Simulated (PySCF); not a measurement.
What KT2 and PBE0 cost for C5H7N

C5H7N (SMILES C=CC=NC=C) has 13 atoms, and is taken here as neutral and with spin multiplicity 1. An NMR calculation at the PBE0/pcSseg-1 level (137 basis functions) finished in 18 s in PySCF, on 1 thread of an Arm Neoverse V1.

Neighbour distances: C–N 1.27 to 1.37 Å, C–C 1.33 to 1.45 Å, C–H 1.08 to 1.09 Å. NMR calculations with field gradients and a triplet excitation, run with PySCF 2.14.0 (with in-house routines). Settings: density fitting. Each one ran with 1 thread of an Arm Neoverse V1.

Method  Basis                          Mean C shielding (ppm)  Mean H shielding (ppm)  HOMO–LUMO gap (eV)  Wall time  Notes
KT2     6-311+G(2d,p) (204 functions)  66.9                    25.87                   2.93                36 s
PBE0    pcSseg-1 (137 functions)       50.1                    25.54                   4.91                18 s       also fields on a grid

No cost ratio is given, since the runs differ in settings.

Each time is the wall time of a single run on a shared host, where other jobs can slow it. The results hold for the settings shown, and need not be converged.
